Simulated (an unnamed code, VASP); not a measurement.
# Pb32S33 at 2 levels of theory: results, times and hardware

The system is a supercell of composition Pb32S33 with a charge of −2 per cell. A run at the HSE06 level (65 atoms, 1×1×1 shifted k mesh) finished in 64 s in the unnamed code, on one NVIDIA H100 GPU and 4 threads of an AMD EPYC 7R13 (Zen 3).

Cell: 65 atoms, edges of 11.800 Å, angles of 90°, 25.28 Å³ per atom. Single point with forces, populations and analysis of states, run with the unnamed code. Settings: plane waves to 420 eV with PAW; a 1×1×1 shifted k mesh; no spin polarisation; symmetry off. HSE06 took 64 s on one NVIDIA H100 GPU and 4 threads of an AMD EPYC 7R13 (Zen 3). Result: gap 1.67 eV, largest force 0.169 eV/Å.

Cell: 65 atoms, edges of 11.800 Å, angles of 90°, 25.28 Å³ per atom. Its atoms' positions may differ from those above. Single point with forces and stress, run with VASP 6.6.1. Settings: plane waves to 400 eV with PAW (Pb_d, S); a 1×1×1 shifted k mesh; no spin polarisation; symmetry off; PBEsol. Result: largest force 0.118 eV/Å.

The HSE06 run was launched with `dft run in.yaml --threads 4 --pin off --max-ram 61750MiB --runs-dir r --events-out ev --progress --plain --backend cuda --devices 0, --max-vram 37GiB`.

Each time is the wall time of a single run on a host shared with other jobs, which makes it rough. Other jobs may have used the GPU too. The times of the unnamed code are those of a development build of December 2026. Gaps lie between the cell's highest filled and lowest empty level on the k mesh. Results belong to these settings; their convergence is not shown here.
